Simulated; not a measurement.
# Ir5Ga: results and run times by method

The system is a crystal of composition Ir5Ga. A run at the r²SCAN level (6 atoms, 12×12×4 k mesh) took 11 s, on 1 thread of an AMD EPYC 9R45 (Zen 5). Every run below took under a minute.

Cell: 6 atoms, space group P-3m1, edges of 2.766, 2.766 and 13.112 Å, angles of 90°, 90° and 120°, 14.48 Å³ per atom. Single points with forces and stress, computed with an electronic-structure code. Settings: a 12×12×4 k mesh; no spin polarisation. Hardware for each run: 1 thread of an AMD EPYC 9R45 (Zen 5).
- PBE (plane waves to 420 eV with PAW; also bands on a path, DOS, Bader charges, populations and fields on a grid): 38 s; no gap, pressure 0.0 GPa, largest force 0.002 eV/Å
- r²SCAN (plane waves to 500 eV with PAW): 11 s; no gap, pressure −6.9 GPa, largest force 0.075 eV/Å

No cost ratio is given, since the runs differ in settings.

The r²SCAN run was launched with `dft run input.yaml --threads 1 --pin off --max-ram 2560MiB --backend cpu --events-out ev --progress --plain --runs-dir out`.

Each time is the wall time of a single run on a host shared with other jobs, which makes it rough. The times of the program are those of a development build of December 2026. The results hold for the settings shown, and need not be converged.
